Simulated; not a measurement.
# C3H4O3: results and run times by method

C3H4O3 has 10 atoms, and is taken here with a charge of +1 and with spin multiplicity 2. A run at the CCSD(T)/cc-pVDZ level (104 basis functions) finished in 6.5 min, on 1 thread of an Arm Neoverse V1. Every run below took under ten minutes.

Neighbour distances: C–O 1.18 to 1.42 Å, C–C 1.52 Å, C–H 1.09 Å. Single points, computed with an electronic-structure code. Settings: cc-pVDZ (104 functions); unrestricted. Each run used 1 thread of an Arm Neoverse V1.

| Method | Energy (hartree) | Correlation energy (hartree) | Wall time | Notes |
| --- | --- | --- | --- | --- |
| BLYP | −341.95591 | – | 50 s |  |
| PBE | −341.66555 | – | 42 s |  |
| r²SCAN | −341.86169 | – | 1.9 min |  |
| HF | −340.20371 | – | 23 s |  |
| B3LYP | −342.01986 | – | 76 s |  |
| HSE06 | −341.64088 | – | 58 s |  |
| ωB97M-V | −341.91325 | – | 5.0 min |  |
| PBE-QIDH | −341.51465 | – | 39 s | 6 frozen orbitals |
| MP2 | −341.08125 | −0.87753 | 23 s | 6 frozen orbitals |
| RPA@PBE0 | −341.41967 | −1.27060 | 93 s | 6 frozen orbitals |
| CCSD(T) | −341.15549 | −0.95178 | 6.5 min | 6 frozen orbitals |

No ratio to PBE is drawn for the higher levels, because of different settings or searches for a lower state. MP2 gives 92 % of the correlation energy of CCSD(T).

The CCSD(T) run was launched with `dft run job.yaml --threads 1 --pin off --max-ram 3480MiB --events-out events.jsonl --progress --plain --runs-dir runs`.

Times are wall-clock times, each measured once on a host shared with other jobs, which makes it rough. The times of the program are those of a development build of December 2026. Unless noted, its times include a search for a lower state from other starts. Results belong to these settings; their convergence is not shown here.
